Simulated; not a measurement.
# Au2F2 at 3 levels of theory: results, times and hardware

Au2F2 has 4 atoms, and is taken here with a charge of +1 and with spin multiplicity 2. A run at the PBE0-D4/def2-TZVP level (142 basis functions) finished in 7.0 s, on 4 threads of an Arm Neoverse V2, building on an earlier run.

Neighbour distances: Au–Au 2.53 Å, Au–F 1.92 Å. Single points, computed with an electronic-structure code. Settings: def2-TZVP (142 functions); unrestricted; no search from other starts; core potential; started from an earlier run. Each one ran with 4 threads of an Arm Neoverse V2.

| Method | Energy (hartree) | Wall time |
| --- | --- | --- |
| PBE-D4 | −470.76652 | 6.5 s |
| r²SCAN-D4 | −470.89357 | 22 s |
| PBE0-D4 | −470.64278 | 7.0 s |

No ratio to PBE-D4 is drawn for r²SCAN-D4 or PBE0-D4, because of a start from an earlier run.

The PBE0-D4 run was launched with `dft run in.yaml --threads 4 --pin off --events-out ev --progress --plain --max-ram 3916MiB`.

Times are wall-clock times, each measured once on a host shared with other jobs, which makes it rough. The program was a development build of December 2026, and later builds may differ in speed. The results hold for the settings shown, and need not be converged.
